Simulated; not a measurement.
# How long does CCSD(T) take for BN2H8F?

BN2H8F has 12 atoms, and is taken here as neutral and with spin multiplicity 1. A run at the CCSD(T)/def2-TZVPP level (236 basis functions) finished in 1.7 min, on 4 threads of an Arm Neoverse V2.

Neighbour distances: B–N 1.47 Å, F–H 1.07 Å, N–H 1.01 to 1.03 Å, B–H 1.20 Å. No bond of normal length joins BNH4, HF and NH3, which come within 1.35 Å. The geometry comes from a search for a transition state. Single points, run with an electronic-structure code. Hardware for each run: 4 threads of an Arm Neoverse V2.

| Method | Basis | Energy (hartree) | Correlation energy (hartree) | HOMO–LUMO gap (eV) | Wall time | Notes |
| --- | --- | --- | --- | --- | --- | --- |
| LDA | def2-TZVPP (236 functions) | −237.28322 | – | – | 0.80 s |  |
| PBE-D4 | def2-TZVPP (236 functions) | −238.88037 | – | – | 1.3 s |  |
| B97M-V | def2-TZVPP (236 functions) | −239.10430 | – | – | 6.5 s |  |
| r²SCAN-D4 | def2-TZVPP (236 functions) | −239.03317 | – | – | 2.7 s |  |
| HF | STO-3G (28 functions) | −234.52967 | – | – | 0.10 s |  |
| B3LYP-D4 | def2-TZVPP (236 functions) | −239.18329 | – | – | 1.8 s |  |
| PBE0-D4 | def2-TZVPP (236 functions) | −238.89508 | – | 7.68 | 1.8 s |  |
| ωB97M-V | def2-TZVPP (236 functions) | −239.05284 | – | – | 5.5 s |  |
| PBE-QIDH | def2-TZVPP (236 functions) | −238.86292 | – | – | 3.5 s | 4 frozen orbitals |
| MP2 | def2-QZVPP (468 functions) | −238.73690 | −0.92148 | – | 16 s | 4 frozen orbitals |
| RPA@PBE | def2-TZVPP (236 functions) | −239.13997 | −1.38191 | – | 3.8 s | 4 frozen orbitals |
| CCSD(T) | def2-TZVPP (236 functions) | −238.72329 | −0.91899 | – | 1.7 min | 4 frozen orbitals |

With matching settings and hardware, PBE-QIDH/def2-TZVPP took about 2.7 times as long as PBE-D4/def2-TZVPP, RPA@PBE/def2-TZVPP about 2.9 times and CCSD(T)/def2-TZVPP about 77 times. No ratio to PBE-D4/def2-TZVPP is drawn for MP2/def2-QZVPP, since the runs differ in settings.

The CCSD(T)/def2-TZVPP run was launched with `dft run in.yaml --threads 4 --pin off --events-out ev --progress --plain --max-ram 9574MiB`.

Each time is the wall time of a single run on a host shared with other jobs, which makes it rough. The program was a development build of December 2026, and later builds may differ in speed. Unless noted, its times include a search for a lower state from other starts. Results belong to these settings; their convergence is not shown here.
